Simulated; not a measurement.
# Timings for Mg2ZnO3: PBE and HSE06

The system is a crystal of composition Mg2ZnO3. A run at the HSE06 level (6 atoms, 8×8×8 k mesh) needed 15 min, on 4 threads of an Intel Xeon Platinum 8488C (Sapphire Rapids).

Cell: 6 atoms, space group I-4m2, edges of 7.238 Å, angles of 153.9°, 153.9° and 37.3°, 12.25 Å³ per atom. Single points with forces and stress, computed with an electronic-structure code. Settings: plane waves to 420 eV with PAW; an 8×8×8 k mesh; no spin polarisation. Hardware for each run: 4 threads of an Intel Xeon Platinum 8488C (Sapphire Rapids).
- PBE: 2.1 s; gap 2.24 eV, pressure 0.0 GPa, largest force 0.002 eV/Å
- HSE06 (also bands on a path, DOS, populations and fields on a grid): 15 min; gap 3.91 eV, pressure −3.9 GPa, largest force 0.059 eV/Å

No ratio is drawn from the two times, since the runs differ in settings. The gap is 1.67 eV wider with HSE06 than with PBE.

The HSE06 run was launched with `dft run input.yaml --threads 4 --pin off --max-ram 8192MiB --backend cpu --events-out ev --progress --plain --runs-dir out`.

Each time is the wall time of a single run on a shared host, where other jobs can slow it. The program was a development build of December 2026, and later builds may differ in speed. Gaps are read on the k mesh, which can miss the band edges. Results belong to these settings; their convergence is not shown here.
